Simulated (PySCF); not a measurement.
# What CAM-B3LYP and PBE0 cost for C5H14P2

C5H14P2 (SMILES CC(C)CPCP) has 21 atoms, and is taken here as neutral and with spin multiplicity 1. An NMR calculation at the PBE0/pcSseg-1 level (203 basis functions) needed 37 s in PySCF, on 1 thread of an Intel Xeon Platinum 8488C (Sapphire Rapids). Every run below took under a minute.

Neighbour distances: C–P 1.86 to 1.87 Å, C–C 1.53 Å, P–H 1.43 Å, C–H 1.10 to 1.11 Å. NMR calculations, run with PySCF 2.14.0 (with in-house routines). Settings: pcSseg-1 (203 functions); density fitting. Each one ran with 1 thread of an Intel Xeon Platinum 8488C (Sapphire Rapids).
- CAM-B3LYP: 40 s; mean C shielding 156.7 ppm, mean H shielding 29.86 ppm, HOMO–LUMO gap 9.45 eV
- PBE0 (continuum solvent, chloroform): 37 s; mean C shielding 159.4 ppm, mean H shielding 29.68 ppm, HOMO–LUMO gap 7.21 eV

No ratio is drawn from the two times, since the runs differ in settings.

Times are wall-clock times, each measured once on a shared host, where other jobs can slow it. The results hold for the settings shown, and need not be converged.
